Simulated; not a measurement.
# The cost of calculations on Hf32PO62

The system is a supercell of composition Hf32PO62 with a charge of +1 per cell. A run at the HSE06 level (95 atoms, 1×1×1 shifted k mesh) took 52 s, on one NVIDIA GB200 GPU and 8 threads of an Arm Neoverse V2.

Cell: 95 atoms, edges of 10.192, 10.353 and 10.541 Å, angles of 90°, 99.6° and 90°, 11.54 Å³ per atom. Single points with forces, populations and analysis of states, run with an electronic-structure code. Settings: a 1×1×1 shifted k mesh; no spin polarisation; symmetry off. Each one ran with one NVIDIA GB200 GPU and 8 threads of an Arm Neoverse V2.

| Method | Basis | Gap (eV) | Largest force (eV/Å) | Wall time |
| --- | --- | --- | --- | --- |
| r²SCAN | PAW, 500 eV | 2.34 | 0.287 | 5.1 s |
| HSE06 | PAW, 420 eV | 3.03 | 0.194 | 52 s |

No ratio is drawn from the two times, since the runs differ in settings.

The HSE06 run was launched with `dft run in.yaml --threads 8 --pin off --max-ram 118750MiB --runs-dir r --events-out ev --progress --plain --backend cuda --devices 0, --max-vram 170GiB`.

Times are wall-clock times, each measured once on a shared host, where other jobs can slow it. Other jobs may have used the GPU too. The program was a development build of December 2026, and later builds may differ in speed. Gaps lie between the cell's highest filled and lowest empty level on the k mesh. The results hold for the settings shown, and need not be converged.
